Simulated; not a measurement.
# C3H6Ge: results and run times by method

C3H6Ge has 10 atoms, and is taken here with a charge of −1 and with spin multiplicity 2. A run at the BHLYP/ANO-RCC-VTZP level (217 basis functions) finished in 9.0 s, on 4 threads of an Arm Neoverse V1. Every run below took under five minutes.

Neighbour distances: Ge–C 1.91 to 1.95 Å, C–C 1.21 Å, Ge–H 1.54 Å, C–H 1.07 to 1.09 Å. Single points, computed with an electronic-structure code. Settings: unrestricted. Hardware for each run: 4 threads of an Arm Neoverse V1.
- B97M-V (aug-cc-pVDZ, 159 functions; also forces): 70 s; energy −2194.44219 hartree
- BHLYP (ANO-RCC-VTZP, 217 functions; no search from other starts): 9.0 s; energy −2216.62537 hartree

No ratio is drawn from the two times, since the runs differ in settings.

The BHLYP/ANO-RCC-VTZP run was launched with `dft run in.yaml --threads 4 --pin off --events-out ev --progress --plain --max-ram 10444MiB`.

Times are wall-clock times, each measured once on a host shared with other jobs, which makes it rough. The times of the program are those of a development build of December 2026. Unless noted, its times include a search for a lower state from other starts. The results hold for the settings shown, and need not be converged.
